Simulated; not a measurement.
# The cost of calculations on CH5GeO

CH5GeO (SMILES O[CH+][GeH3]) has 8 atoms, and is taken here with a charge of +1 and with spin multiplicity 1. A run at the CCSD(T)/def2-TZVPP level (180 basis functions) finished in 62 s, on 2 threads of an Arm Neoverse V1. Every run below took under five minutes.

Neighbour distances include: Ge–C 2.02 Å, C–O 1.26 Å, Ge–H 1.52 to 1.53 Å, O–H 0.98 Å. Single points, run with an electronic-structure code. Settings: def2-TZVPP (180 functions). Hardware for each run: 2 threads of an Arm Neoverse V1.

| Method | Energy (hartree) | Correlation energy (hartree) | HOMO–LUMO gap (eV) | Wall time | Notes |
| --- | --- | --- | --- | --- | --- |
| PBE-D4 | −2192.60335 | – | – | 2.1 s |  |
| r²SCAN-D4 | −2192.97986 | – | – | 4.4 s |  |
| B3LYP-D4 | −2193.11014 | – | – | 2.8 s |  |
| PBE0-D4 | −2192.66130 | – | 6.22 | 2.8 s |  |
| ωB97M-V | −2192.88481 | – | – | 8.5 s |  |
| CCSD(T) | −2191.44030 | −0.68594 | – | 62 s | 11 frozen orbitals |

On like hardware and at like settings, r²SCAN-D4 took about 2.1 times as long as PBE-D4, ωB97M-V about 4.1 times and CCSD(T) about 30 times.

The CCSD(T) run was launched with `dft run in.yaml --threads 2 --pin off --events-out ev --progress --plain --max-ram 4352MiB`.

Times are wall-clock times, each measured once on a host shared with other jobs, which makes it rough. The times of the program are those of a development build of December 2026. Unless noted, its times include a search for a lower state from other starts. The results hold for the settings shown, and need not be converged.
